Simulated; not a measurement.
# What PBE0 and CCSD(T) cost for AlSnSiH5ClF

AlSnSiH5ClF has 10 atoms, and is taken here as neutral and with spin multiplicity 1. A run at the CCSD(T)/def2-SVP level (119 basis functions) needed 13 s, on 2 threads of an Intel Xeon 6975P-C (Granite Rapids).

Neighbour distances include: Sn–Cl 2.69 Å, Al–Sn 3.13 Å, Al–Cl 2.27 Å, Al–Si 2.43 Å. Single points, computed with an electronic-structure code. Settings: core potential. Each run used 2 threads of an Intel Xeon 6975P-C (Granite Rapids).

| Method | Basis | Energy (hartree) | Correlation energy (hartree) | HOMO–LUMO gap (eV) | Dipole (D) | Wall time | Notes |
| --- | --- | --- | --- | --- | --- | --- | --- |
| PBE0 | def2-SVPD (170 functions) | −1308.55293 | – | 5.02 | 3.45 | 6.3 s | also forces |
| MP2 | def2-TZVPP (277 functions) | −1307.24389 | −0.97294 | – | – | 7.8 s | 20 frozen orbitals |
| CCSD(T) | def2-SVP (119 functions) | −1306.45997 | −0.66859 | – | – | 13 s | 20 frozen orbitals |

No ratio to PBE0/def2-SVPD is drawn for MP2/def2-TZVPP or CCSD(T)/def2-SVP, since the runs differ in settings.

The CCSD(T)/def2-SVP run was launched with `dft run input.yaml --threads 2 --pin off --max-ram 4350MiB --events-out events.jsonl --progress --plain --runs-dir runs`.

Each time is the wall time of a single run on a shared host, where other jobs can slow it. The times of the program are those of a development build of December 2026. Unless noted, its times include a search for a lower state from other starts. The results hold for the settings shown, and need not be converged.
